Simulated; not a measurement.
# C4H7NSSi: results and run times by method

C4H7NSSi (SMILES N[Si]1(S)C=CC=C1) has 14 atoms, and is taken here as neutral and with spin multiplicity 1. A run at the CCSD(T)/def2-SVP level (141 basis functions) finished in 77 s, on 2 threads of an Intel Xeon at 2.5 GHz (Skylake/Cascade Lake).

Neighbour distances include: Si–S 2.17 Å, Si–N 1.73 Å, Si–C 1.88 to 1.89 Å, C–C 1.35 to 1.49 Å. Single points, computed with an electronic-structure code. Each run used 2 threads of an Intel Xeon at 2.5 GHz (Skylake/Cascade Lake).

| Method | Basis | Energy (hartree) | Correlation energy (hartree) | Wall time | Notes |
| --- | --- | --- | --- | --- | --- |
| MP2 | def2-TZVPP (337 functions) | −897.73748 | −1.13381 | 60 s | 15 frozen orbitals |
| CCSD(T) | def2-SVP (141 functions) | −897.13009 | −1.00977 | 77 s | 15 frozen orbitals |

No ratio is drawn from the two times, since the runs differ in settings.

Another geometry was used too. Neighbour distances include: Si–S 2.16 Å, Si–N 1.72 Å, Si–C 1.89 Å, C–C 1.34 to 1.46 Å. Single point, run with an electronic-structure code. Settings: def2-SVP (141 functions); no search from other starts. r²SCAN-D4 took 8.8 s on 2 threads of an Intel Xeon at 2.5 GHz (Skylake/Cascade Lake). Result: energy −898.55416 hartree, HOMO–LUMO gap 3.16 eV.

The CCSD(T)/def2-SVP run was launched with `dft run input.yaml --threads 2 --pin off --max-ram 5220MiB --events-out events.jsonl --progress --plain --runs-dir runs`.

Times are wall-clock times, each measured once on a host shared with other jobs, which makes it rough. The times of the program are those of a development build of December 2026. Unless noted, its times include a search for a lower state from other starts. Results belong to these settings; their convergence is not shown here.
